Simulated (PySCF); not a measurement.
The cost of calculations on LuF4

LuF4 has 5 atoms, and is taken here with a charge of −1 and with spin multiplicity 1. A run at the TPSSh level (89 basis functions) finished in 4.7 s in PySCF, on 2 threads of an Arm Neoverse V1, building on an earlier run. Every run below took under ten seconds.

Neighbour distances: Lu–F 2.02 Å. Single points with forces, computed with PySCF 2.14.0. Settings: Lu lcecp-1-SVP with ECP60, F def2-SVP (89 functions); density fitting; 14 f electrons in the core, outside the multiplicity; started from an earlier run. Each one ran with 2 threads of an Arm Neoverse V1.

Method  Energy (hartree)  HOMO–LUMO gap (eV)  Wall time
PBE     −439.10769        6.38                3.7 s
TPSSh   −439.44665        7.76                4.7 s

No cost ratio is given, because of a start from an earlier run.

The TPSSh run was launched with:
    OMP_NUM_THREADS=2 python run.py

Times are wall-clock times, each measured once on a shared host, where other jobs can slow it. Results belong to these settings; their convergence is not shown here.
